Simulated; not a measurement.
# How long does PBE0 take for MgH2O?

MgH2O has 4 atoms, and is taken here with a charge of −1 and with spin multiplicity 2. A run at the PBE0/def2-TZVPD level (93 basis functions) took 0.99 s, on 2 threads of an Arm Neoverse V2. Every run below took under ten seconds.

Neighbour distances: Mg–O 1.76 Å, Mg–H 1.69 Å, O–H 0.95 Å. Single point, computed with an electronic-structure code. Settings: def2-TZVPD (93 functions); unrestricted; no search from other starts. PBE0 took 0.99 s on 2 threads of an Arm Neoverse V2. Result: energy −276.35325 hartree.

Another geometry was used too. Neighbour distances: Mg–O 1.97 Å, Mg–H 1.89 Å, O–H 1.06 Å. The geometry need not be a minimum. Single point, computed with an electronic-structure code. Settings: def2-mTZVPP (48 functions); restricted open-shell; scalar-relativistic. B3LYP5 took 0.55 s on 4 threads of an Arm Neoverse V1. Result: energy −276.76164 hartree.

The PBE0/def2-TZVPD run was launched with `dft run input.yaml --threads 2 --pin off --max-ram 5220MiB --events-out events.jsonl --progress --plain --runs-dir runs`.

Times are wall-clock times, each measured once on a host shared with other jobs, which makes it rough. The program was a development build of December 2026, and later builds may differ in speed. Unless noted, its times include a search for a lower state from other starts. The results hold for the settings shown, and need not be converged.
